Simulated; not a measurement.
# What PBEsol and r²SCAN cost for K2PdF6

The system is a periodic cell of composition K2PdF6. A relaxation of cell and atoms at the r²SCAN+rVV10 level (9 atoms, 6×6×6 k mesh) finished in 92 s, on 4 threads of an Intel Xeon at 2.5 GHz (Skylake/Cascade Lake). Every run below took under five minutes.

Starting cell: 9 atoms, edges of 5.843 Å, angles of 120°, 120° and 90.1°, 15.68 Å³ per atom. Relaxation of cell and atoms, run with an electronic-structure code. Settings: plane waves to 500 eV with PAW; a 6×6×6 k mesh; no spin polarisation. r²SCAN+rVV10 took 92 s on 4 threads of an Intel Xeon at 2.5 GHz (Skylake/Cascade Lake). Result: relaxed volume 14.73 Å³/atom, gap 2.69 eV.

Starting cell: 9 atoms, space group I4/mmm, edges of 5.658 Å, angles of 119.4°, 119.4° and 91°, 14.35 Å³ per atom. Relaxation of cell and atoms, computed with an electronic-structure code. Further output: fields on a grid. Settings: plane waves to 420 eV with PAW; a 6×6×6 k mesh; no spin polarisation. PBEsol took 68 s on 4 threads of an Intel Xeon at 2.5 GHz (Skylake/Cascade Lake). Result: relaxed volume 15.68 Å³/atom, gap 2.25 eV.

The r²SCAN+rVV10 run was launched with `dft run input.yaml --threads 4 --pin off --max-ram 4608MiB --backend cpu --events-out ev --progress --plain --runs-dir out`.

Each time is the wall time of a single run on a shared host, where other jobs can slow it. The program was a development build of December 2026, and later builds may differ in speed. Gaps are read on the k mesh, which can miss the band edges. Results belong to these settings; their convergence is not shown here.
